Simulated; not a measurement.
# Ag2Cu: results and run times by method

Ag2Cu has 3 atoms, and is taken here with a charge of −1 and with spin multiplicity 3, which need not be its ground state. A run at the PBE0-D4/def2-TZVPD level (128 basis functions) finished in 3.2 s, on 4 threads of an Intel Xeon at 2.6 GHz.

Neighbour distances: Ag–Cu 2.47 Å. Single points, run with an electronic-structure code. Settings: def2-TZVPD (128 functions); unrestricted; no search from other starts; core potential. Each run used 4 threads of an Intel Xeon at 2.6 GHz.

| Method | Energy (hartree) | Wall time | Notes |
| --- | --- | --- | --- |
| PBE-D4 | −1934.35688 | 1.5 s | started from an earlier run |
| r²SCAN-D4 | −1934.64668 | 3.4 s | started from an earlier run |
| PBE0-D4 | −1934.29713 | 3.2 s |  |

No ratio to PBE-D4 is drawn for r²SCAN-D4 or PBE0-D4, because of different settings or a start from an earlier run. The highest filled level lies above zero in at least one run, where the extra charge is then held only by the finite basis.

The PBE0-D4 run was launched with `dft run in.yaml --threads 4 --pin off --events-out ev --progress --plain --max-ram 3916MiB`.

Times are wall-clock times, each measured once on a shared host, where other jobs can slow it. The times of the program are those of a development build of December 2026. Results belong to these settings; their convergence is not shown here.
